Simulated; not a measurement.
# CH4CaGeSi at 2 levels of theory: results, times and hardware

CH4CaGeSi has 8 atoms, and is taken here as neutral and with spin multiplicity 1. A run at the r²SCAN-D4/def2-SVP level (108 basis functions) needed 3.6 s, on 2 threads of an Arm Neoverse V1.

Neighbour distances include: Ca–Ge 2.76 Å, Ge–Si 2.85 Å, Ge–C 1.87 Å, Ca–Si 2.79 Å. No bond of normal length joins CH2CaGeSi, H and H, which come within 0.81 Å. Single points, computed with an electronic-structure code. Hardware for each run: 2 threads of an Arm Neoverse V1.
- r²SCAN-D4 (def2-SVP, 108 functions; no search from other starts): 3.6 s; energy −3083.90484 hartree
- HF (STO-3G, 49 functions): 0.38 s; energy −3046.81106 hartree

No cost ratio is given, since the runs differ in settings.

The r²SCAN-D4/def2-SVP run was launched with `dft run input.yaml --threads 2 --pin off --max-ram 4350MiB --events-out events.jsonl --progress --plain --runs-dir runs`.

Each time is the wall time of a single run on a host shared with other jobs, which makes it rough. The program was a development build of December 2026, and later builds may differ in speed. Unless noted, its times include a search for a lower state from other starts. The results hold for the settings shown, and need not be converged.
